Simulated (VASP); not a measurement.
What PBE and r²SCAN cost for Tl3B2As3

The system is a crystal of composition Tl3B2As3. A run at the r²SCAN level (8 atoms, 6×6×6 k mesh) finished in 10 min in VASP, with 1 MPI rank on an Intel Xeon (Emerald Rapids).

Cell: 8 atoms, space group R-3m, edges of 6.399 Å, angles of 63.7°, 25.08 Å³ per atom. Single points with forces and stress, computed with VASP 6.6.1. Settings: a 6×6×6 k mesh; no spin polarisation. Hardware for each run: 1 MPI rank on an Intel Xeon (Emerald Rapids).

Method  Basis                      Gap (eV)  Pressure (GPa)  Largest force (eV/Å)  Wall time
PBE     PAW (As, B, Tl_d), 500 eV  none      0.1             0.034                 2.3 min
r²SCAN  PAW (As, B, Tl_d), 550 eV  none      −1.0            0.146                 10 min

No cost ratio is given, since the runs differ in settings. The time of r²SCAN includes a first step with PBE, which took 2.7 min.

Each step of the r²SCAN run was launched with:
    mpirun -np 1 vasp_std > vasp.out

Times are wall-clock times, each measured once on a shared host, where other jobs can slow it. Results belong to these settings; their convergence is not shown here.
